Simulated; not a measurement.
# The cost of calculations on Hf31O64

The system is a supercell of composition Hf31O64 with a charge of −4 per cell. A run at the HSE06 level (95 atoms, 1×1×1 k mesh) finished in 30 s, on one NVIDIA H100 GPU and 4 threads of an AMD EPYC 7R13 (Zen 3).

Cell: 95 atoms, edges of 10.323, 10.425 and 10.705 Å, angles of 90°, 99.7° and 90°, 11.96 Å³ per atom. Single points with forces, computed with an electronic-structure code. Settings: no spin polarisation. Hardware for each run: one NVIDIA H100 GPU and 4 threads of an AMD EPYC 7R13 (Zen 3).

| Method | Basis | k mesh | Gap (eV) | Largest force (eV/Å) | Wall time |
| --- | --- | --- | --- | --- | --- |
| PBE | PAW (an earlier set), 420 eV | 1×1×1 shifted | 4.06 | 0.033 | 3.1 s |
| r²SCAN | PAW (an earlier set), 500 eV | 1×1×1 | 4.36 | 0.336 | 4.5 s |
| HSE06 | PAW (an earlier set), 420 eV | 1×1×1 | 5.45 | 0.483 | 30 s |

No ratio to PBE is drawn for r²SCAN or HSE06, since the runs differ in settings.

Times are wall-clock times, each measured once on a shared host, where other jobs can slow it. Other jobs may have used the GPU too. The times of the program are those of a development build of December 2026. Gaps lie between the cell's highest filled and lowest empty level on the k mesh. Results belong to these settings; their convergence is not shown here.
